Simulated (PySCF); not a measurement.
# EuH4: results and run times by method

EuH4 has 5 atoms, and is taken here with a charge of −1 and with spin multiplicity 1. A run at the B3LYP level (53 basis functions) needed 1.5 s in PySCF, on 2 threads of an Intel Xeon Platinum 8488C (Sapphire Rapids), building on an earlier run. Every run below took under ten seconds.

Neighbour distances: Eu–H 2.13 Å. Single points with forces, computed with PySCF 2.14.0. Settings: Eu lcecp-1-SVP with ECP52, H def2-SVP (53 functions); density fitting; 6 f electrons in the core, outside the multiplicity; started from an earlier run. Hardware for each run: 2 threads of an Intel Xeon Platinum 8488C (Sapphire Rapids).
- TPSS: 2.3 s; energy −37.68987 hartree, HOMO–LUMO gap 4.40 eV
- B3LYP: 1.5 s; energy −37.70279 hartree, HOMO–LUMO gap 5.58 eV

No cost ratio is given, because of a start from an earlier run.

The B3LYP run was launched with `OMP_NUM_THREADS=2 python run.py`.

Times are wall-clock times, each measured once on a shared host, where other jobs can slow it. Results belong to these settings; their convergence is not shown here.
